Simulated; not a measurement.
# How long does r²SCAN take for BSi2H3F?

BSi2H3F (SMILES FB[Si]=[SiH2]) has 7 atoms, and is taken here as neutral and with spin multiplicity 2. A run at the r²SCAN-D4/def2-SVP level (79 basis functions) took 9.9 s, on 1 thread of an Arm Neoverse N1. Every run below took under a minute.

Neighbour distances include: Si–Si 2.21 Å, B–Si 1.95 Å, B–F 1.34 Å, Si–H 1.48 to 1.49 Å. Single points, computed with an electronic-structure code. Settings: unrestricted. Each run used 1 thread of an Arm Neoverse N1.

| Method | Basis | Energy (hartree) | Wall time | Notes |
| --- | --- | --- | --- | --- |
| r²SCAN-D4 | def2-SVP (79 functions) | −705.01661 | 9.9 s | no search from other starts |
| HF | STO-3G (31 functions) | −695.26804 | 1.6 s |  |

No ratio is drawn from the two times, since the runs differ in settings. ⟨S²⟩ of the unrestricted determinant reaches 1.01, against 0.75 for a pure spin state.

The r²SCAN-D4/def2-SVP run was launched with `dft run input.yaml --threads 1 --pin off --max-ram 2610MiB --events-out events.jsonl --progress --plain --runs-dir runs`.

Times are wall-clock times, each measured once on a host shared with other jobs, which makes it rough. The times of the program are those of a development build of December 2026. Unless noted, its times include a search for a lower state from other starts. The results hold for the settings shown, and need not be converged.
